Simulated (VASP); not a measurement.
# CsSi2 at 2 levels of theory: results, times and hardware

The system is a crystal of composition CsSi2. A run at the HSE06 level (6 atoms, 3×3×3 k mesh) took 7.8 min in VASP, with 1 MPI rank on an Intel Xeon 6975P-C (Granite Rapids). Every run below took under ten minutes.

Cell: 6 atoms, space group I4_1/amd, edges of 4.338, 4.338 and 8.111 Å, angles of 74.5°, 74.5° and 90°, 23.55 Å³ per atom. Single points with forces and stress, computed with VASP 6.6.1. Settings: no spin polarisation.
- PBE (plane waves to 500 eV with PAW (Cs_sv, Si); 8×8×8 mesh): 4.3 min with 1 MPI rank on an Intel Xeon Platinum 8481C (Sapphire Rapids); no gap, pressure 8.9 GPa, largest force 0.161 eV/Å
- HSE06 (plane waves to 400 eV with PAW (Cs_sv, Si); 3×3×3 mesh): 7.8 min with 1 MPI rank on an Intel Xeon 6975P-C (Granite Rapids); no gap, pressure 10.0 GPa, largest force 0.123 eV/Å

No ratio is drawn from the two times, since the runs differ in hardware and settings. The time of HSE06 includes a first step with PBE, which took 7.5 s.

Each step of the HSE06 run was launched with `mpirun -np 1 vasp_std > vasp.out`.

Each time is the wall time of a single run on a host shared with other jobs, which makes it rough. The 3×3×3 mesh is coarse, and a denser one would cost more. Results belong to these settings; their convergence is not shown here.
